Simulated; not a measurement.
# What PBE and r²SCAN cost for NaAlSe2

The system is a crystal of composition NaAlSe2. A run at the r²SCAN level (8 atoms, 6×4×4 k mesh) took 33 s, on 2 threads of an Arm Neoverse V1. Every run below took under a minute.

Cell: 8 atoms, space group Pmn2_1, edges of 4.023, 8.644 and 6.069 Å, angles of 90°, 26.38 Å³ per atom. Single points with forces and stress, run with an electronic-structure code. Settings: a 6×4×4 k mesh; no spin polarisation. Hardware for each run: 2 threads of an Arm Neoverse V1.

| Method | Basis | Gap (eV) | Pressure (GPa) | Largest force (eV/Å) | Wall time | Notes |
| --- | --- | --- | --- | --- | --- | --- |
| PBE | PAW, 420 eV | 0.76 | 1.2 | 0.208 | 21 s | also bands on a path |
| r²SCAN | PAW, 500 eV | 1.13 | 0.0 | 0.001 | 33 s |  |

No cost ratio is given, since the runs differ in settings.

The r²SCAN run was launched with `dft run input.yaml --threads 2 --pin off --max-ram 3686MiB --backend cpu --events-out ev --progress --plain --runs-dir out`.

Times are wall-clock times, each measured once on a shared host, where other jobs can slow it. The times of the program are those of a development build of December 2026. Gaps are read on the k mesh, which can miss the band edges. The results hold for the settings shown, and need not be converged.
